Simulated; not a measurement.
# Timings for CH4AlOSi: HF and r²SCAN

CH4AlOSi (SMILES [CH3][AlH][Si]=O) has 8 atoms, and is taken here as neutral and with spin multiplicity 2. A run at the r²SCAN-D4/def2-SVP level (84 basis functions) needed 3.6 s, on 2 threads of an Arm Neoverse V1. Every run below took under ten seconds.

Neighbour distances include: Al–Si 2.44 Å, Si–O 1.52 Å, Al–C 2.00 Å, Al–H 1.59 Å. Single points, run with an electronic-structure code. Settings: unrestricted. Each run used 2 threads of an Arm Neoverse V1.

| Method | Basis | Energy (hartree) | Wall time | Notes |
| --- | --- | --- | --- | --- |
| r²SCAN-D4 | def2-SVP (84 functions) | −647.23602 | 3.6 s | no search from other starts |
| HF | STO-3G (32 functions) | −638.11277 | 1.1 s |  |

No ratio is drawn from the two times, since the runs differ in settings. ⟨S²⟩ of the unrestricted determinant reaches 1.33, against 0.75 for a pure spin state.

The r²SCAN-D4/def2-SVP run was launched with `dft run input.yaml --threads 2 --pin off --max-ram 4350MiB --events-out events.jsonl --progress --plain --runs-dir runs`.

Times are wall-clock times, each measured once on a shared host, where other jobs can slow it. The times of the program are those of a development build of December 2026. Unless noted, its times include a search for a lower state from other starts. The results hold for the settings shown, and need not be converged.
